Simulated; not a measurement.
# What PBE and r²SCAN cost for WMo

The system is a crystal of composition WMo. A relaxation of cell and atoms at the r²SCAN level (2 atoms, 18×18×14 k mesh) finished in 9.7 min, on 1 thread of an Arm Neoverse N1.

Starting cell: 2 atoms, space group P4/mmm, edges of 2.914, 2.914 and 3.819 Å, angles of 90°, 16.21 Å³ per atom. Relaxations of cell and atoms, run with an electronic-structure code. Settings: an 18×18×14 k mesh; no spin polarisation.

| Method | Basis | Relaxed volume (Å³/atom) | Gap (eV) | Wall time | Hardware | Notes |
| --- | --- | --- | --- | --- | --- | --- |
| PBE | PAW, 420 eV | 15.95 | none | 67 s | 1 thread, Intel Xeon Platinum 8581C (Emerald Rapids) |  |
| r²SCAN | PAW, 500 eV | 15.77 | none | 9.7 min | 1 thread, Arm Neoverse N1 | also fields on a grid |

No cost ratio is given, since the runs differ in hardware and settings.

The r²SCAN run was launched with `dft run input.yaml --threads 1 --pin off --max-ram 3072MiB --backend cpu --events-out ev --progress --plain --runs-dir out`.

Times are wall-clock times, each measured once on a shared host, where other jobs can slow it. The program was a development build of December 2026, and later builds may differ in speed. Results belong to these settings; their convergence is not shown here.
